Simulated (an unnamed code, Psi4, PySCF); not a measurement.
# PbO at 18 levels of theory: results, times and hardware

PbO (SMILES [O][Pb]) has 2 atoms, and is taken here as neutral and with spin multiplicity 3, which need not be its ground state. A run at the CCSD(T)/def2-TZVP level (81 basis functions) needed 13 s in the unnamed code, on 1 thread of an AMD EPYC 9R45 (Zen 5).

Neighbour distances: Pb–O 1.92 Å. Single points, run with the unnamed code. Settings: def2-TZVP (81 functions); unrestricted; core potential. Hardware for each run: 1 thread of an AMD EPYC 9R45 (Zen 5).

| Method | Energy (hartree) | Correlation energy (hartree) | Wall time | Notes |
| --- | --- | --- | --- | --- |
| SVWN5 | −267.21985 | – | 4.8 s |  |
| revPBE | −268.07746 | – | 13 s |  |
| r²SCAN | −268.07649 | – | 32 s |  |
| HF | −266.66702 | – | 3.9 s |  |
| B3LYP | −268.08887 | – | 13 s |  |
| HSE06 | −267.93645 | – | 12 s |  |
| PBE0 | −267.94054 | – | 8.7 s |  |
| PBE-QIDH | −267.70014 | – | 8.1 s | 5 frozen orbitals |
| MP2 | −267.22138 | −0.55436 | 4.2 s | 5 frozen orbitals |
| RPA@PBE | −267.41143 | −0.78758 | 16 s | 5 frozen orbitals |
| CCSD(T) | −267.22201 | −0.55499 | 13 s | 5 frozen orbitals |

No ratio to SVWN5 is drawn for the higher levels, because of different settings or searches for a lower state. MP2 gives 100 % of the correlation energy of CCSD(T).

The geometry is the same as above. Single points, computed with Psi4 1.11. Settings: def2-TZVP (81 functions); unrestricted; core potential.

| Method | Energy (hartree) | Correlation energy (hartree) | Dipole (D) | Hardware | Notes |
| --- | --- | --- | --- | --- | --- |
| PBE | −267.96877 | – | 2.93 | 1 thread, Intel Xeon at 2.5 GHz (Skylake/Cascade Lake) | also forces |
| M06-L | −268.11576 | – | 2.93 | 1 thread, Intel Xeon at 2.5 GHz (Skylake/Cascade Lake) | also forces |
| HF | −266.64356 | – | 3.27 | 1 thread, Intel Xeon at 2.5 GHz (Skylake/Cascade Lake) | also forces |
| B3LYP | −268.08104 | – | 3.09 | 1 thread, Intel Xeon at 2.5 GHz (Skylake/Cascade Lake) | also forces |
| B2PLYP | −267.73714 | – | – | 1 thread, AMD EPYC 9R45 (Zen 5) | 5 frozen orbitals; density fitting for correlation |
| MP2 | −267.21138 | −0.56783 | – | 1 thread, Intel Xeon at 2.5 GHz (Skylake/Cascade Lake) | 5 frozen orbitals |
| MP3 | −267.18278 | −0.53923 | – | 1 thread, AMD EPYC 9R45 (Zen 5) | 5 frozen orbitals |
| CCSD(T) | −267.21309 | −0.56953 | – | 1 thread, Intel Xeon 6975P-C (Granite Rapids) | 5 frozen orbitals |

MP2 gives 100 % of the correlation energy of CCSD(T).

Neighbour distances at the start: Pb–O 2.14 Å. Geometry optimisations, run with the unnamed code. Settings: def2-TZVPP (81 functions); unrestricted; core potential. Each one ran with 2 threads of an Intel Xeon Platinum 8375C (Ice Lake).

| Method | Energy (hartree) | Dipole (D) | Wall time | Notes |
| --- | --- | --- | --- | --- |
| PBE-D4 | −267.99497 | 2.82 | 14 s |  |
| r²SCAN-D4 | −268.09588 | 2.85 | 23 s |  |
| B3LYP-D4 | −268.11173 | 3.13 | 16 s |  |
| B2PLYP | −267.76548 | – | 31 s | 5 frozen orbitals |

No ratio to PBE-D4 is drawn for r²SCAN-D4, B3LYP-D4 or B2PLYP, because of possibly different numbers of steps.

Neighbour distances: Pb–O 1.92 Å. Single points, run with PySCF 2.14.0. Settings: unrestricted; core potential. Each one ran with 1 thread of an Arm Neoverse V2.

| Method | Basis | Energy (hartree) | Correlation energy (hartree) | Dipole (D) | Notes |
| --- | --- | --- | --- | --- | --- |
| PBE | def2-TZVP (81 functions) | −267.97183 | – | 1.57 |  |
| r²SCAN | def2-TZVP (81 functions) | −268.07647 | – | 1.64 |  |
| B3LYP | def2-TZVP (81 functions) | −268.08008 | – | 1.85 |  |
| B2PLYP | def2-TZVP (81 functions) | −267.73649 | – | – | 5 frozen orbitals |
| MP2 | cc-pVDZ-PP (37 functions) | −266.83542 | −0.21185 | – | 5 frozen orbitals; also forces |
| CCSD(T) | def2-TZVP (81 functions) | −267.21309 | −0.56953 | – | 5 frozen orbitals |

The CCSD(T)/def2-TZVP (unnamed code) run was launched with `dft run molecule.yaml --threads 1 --pin off --max-ram 3480MiB --events-out events.jsonl --progress --plain --runs-dir runs`.

Times are wall-clock times, each measured once on a shared host, where other jobs can slow it. The times of the unnamed code are those of a development build of December 2026. Unless noted, its times include a search for a lower state from other starts. The results hold for the settings shown, and need not be converged.
